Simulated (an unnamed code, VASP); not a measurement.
# SbTeCl: results and run times by method

The system is a slab of composition SbTeCl. A run at the HSE06 level (3 atoms, 6×6×1 k mesh) finished in 4.3 min in the unnamed code, on 4 threads of an Arm Neoverse V2.

Cell: 3 atoms, edges of 4.183, 4.183 and 30.067 Å, angles of 90°, 90° and 120°. Single points with forces and stress, computed with the unnamed code. Settings: no spin polarisation.

| Method | Basis | k mesh | Gap (eV) | Largest force (eV/Å) | Wall time | Hardware | Notes |
| --- | --- | --- | --- | --- | --- | --- | --- |
| PBE | PAW, 420 eV | 12×12×1 | 1.56 | 0.190 | 12 s | 4 threads, Arm Neoverse V2 | also bands on a path |
| PBEsol | PAW, 420 eV | 6×6×1 | 1.52 | 0.186 | 2.4 s | 4 threads, Arm Neoverse V2 |  |
| r²SCAN | PAW, 500 eV | 12×12×1 | 1.82 | 0.012 | 20 s | 4 threads, Arm Neoverse V2 | also bands on a path |
| HF | PAW, 420 eV | 6×6×1 | 7.13 | 0.428 | 4.9 min | 4 threads, Arm Neoverse V2 | also bands on a path and fields on a grid |
| HSE06 | PAW, 420 eV | 6×6×1 | 2.17 | 0.138 | 4.3 min | 4 threads, Arm Neoverse V2 | also bands on a path |
| HSE06 | PAW, 420 eV | 6×6×1 | 2.17 | 0.138 | 44 s | 1 × NVIDIA H100 + 2 threads, AMD EPYC 7R13 (Zen 3) | also bands on a path |
| LC-ωPBE | PAW, 420 eV | 6×6×1 | 6.30 | 0.622 | 3.7 min | 4 threads, Arm Neoverse V2 |  |
| PBE0 | PAW, 420 eV | 6×6×1 | 2.80 | 0.146 | 4.0 min | 4 threads, Arm Neoverse V2 | also bands on a path |

No ratio to PBE is drawn for the higher levels, since the runs differ in hardware or settings. The gap is 0.65 eV wider with HSE06 (CPU) than with PBEsol.

The cell is the same as above. Single points with forces and stress, run with VASP 6.6.1. Settings: a 6×6×1 k mesh; no spin polarisation.

| Method | Basis | Gap (eV) | Largest force (eV/Å) | Hardware | Notes |
| --- | --- | --- | --- | --- | --- |
| PBE | PAW (Cl, Sb, Te), 400 eV | 1.54 | 0.213 | 1 MPI rank, Intel Xeon |  |
| r²SCAN | PAW (Cl, Sb, Te), 440 eV | 1.80 | 0.061 | 1 MPI rank, AMD EPYC (Zen 5) | also fields on a grid |
| HSE06 | PAW (Cl, Sb, Te), 400 eV | 2.10 | 0.216 | 1 MPI rank, AMD EPYC (Zen 5) |  |

From PBE to HSE06 the gap goes from 1.54 to 2.10 eV.

The starting cell is the same as above. Relaxation of the atoms and part of the cell, run with the unnamed code. Settings: plane waves to 420 eV with PAW; a 6×6×1 k mesh; no spin polarisation. HSE06 took 8.8 min on 4 threads of an Arm Neoverse V2. Result: gap 2.14 eV.

Another structure of this composition, at the start: 3 atoms, edges of 4.082, 4.082 and 30.534 Å, angles of 90°, 90° and 120°. Relaxations of the atoms and part of the cell, run with the unnamed code. Further output: fields on a grid. Settings: a 6×6×1 k mesh; no spin polarisation. Hardware for each run: 4 threads of an Arm Neoverse V2.

| Method | Basis | Gap (eV) | Wall time |
| --- | --- | --- | --- |
| PBEsol | PAW, 420 eV | 1.51 | 11 s |
| r²SCAN | PAW, 500 eV | 1.88 | 37 s |

No ratio is drawn from the two times, since the runs differ in settings.

The HSE06 (unnamed code, single point, CPU) run was launched with `dft run input.yaml --threads 4 --pin off --max-ram 5529MiB --backend cpu --events-out ev --progress --plain --runs-dir out`.

Each time is the wall time of a single run on a host shared with other jobs, which makes it rough. Other jobs may have used the GPU too. The unnamed code was a development build of December 2026, and later builds may differ in speed. Gaps lie between the cell's highest filled and lowest empty level on the k mesh. The results hold for the settings shown, and need not be converged.
